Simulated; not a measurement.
# The cost of calculations on C6H6F2S

C6H6F2S (SMILES CCc1sc(F)cc1F) has 15 atoms, and is taken here as neutral and with spin multiplicity 1. A run at the CCSD(T)/def2-SVP level (160 basis functions) finished in 67 s, on 4 threads of an Arm Neoverse V2. Every run below took under five minutes.

Neighbour distances: C–S 1.74 to 1.76 Å, C–F 1.33 to 1.34 Å, C–C 1.36 to 1.53 Å, C–H 1.09 to 1.10 Å. Single points, computed with an electronic-structure code. Hardware for each run: 4 threads of an Arm Neoverse V2.
- MP2 (def2-TZVPP, 374 functions; 13 frozen orbitals): 14 s; energy −828.89010 hartree, correlation energy −1.63760 hartree
- CCSD(T) (def2-SVP, 160 functions; 13 frozen orbitals): 67 s; energy −828.00631 hartree, correlation energy −1.39915 hartree

No cost ratio is given, since the runs differ in settings.

Another geometry was used too. Neighbour distances: C–S 1.73 to 1.74 Å, C–F 1.33 to 1.34 Å, C–C 1.35 to 1.53 Å, C–H 1.07 to 1.09 Å. Single point, computed with an electronic-structure code. Settings: def2-SVP (160 functions); no search from other starts. r²SCAN-D4 took 2.4 s on 4 threads of an Arm Neoverse V2. Result: energy −829.40676 hartree.

The CCSD(T)/def2-SVP run was launched with `dft run input.yaml --threads 4 --pin off --max-ram 7830MiB --events-out events.jsonl --progress --plain --runs-dir runs`.

Times are wall-clock times, each measured once on a shared host, where other jobs can slow it. The program was a development build of December 2026, and later builds may differ in speed. Unless noted, its times include a search for a lower state from other starts. The results hold for the settings shown, and need not be converged.
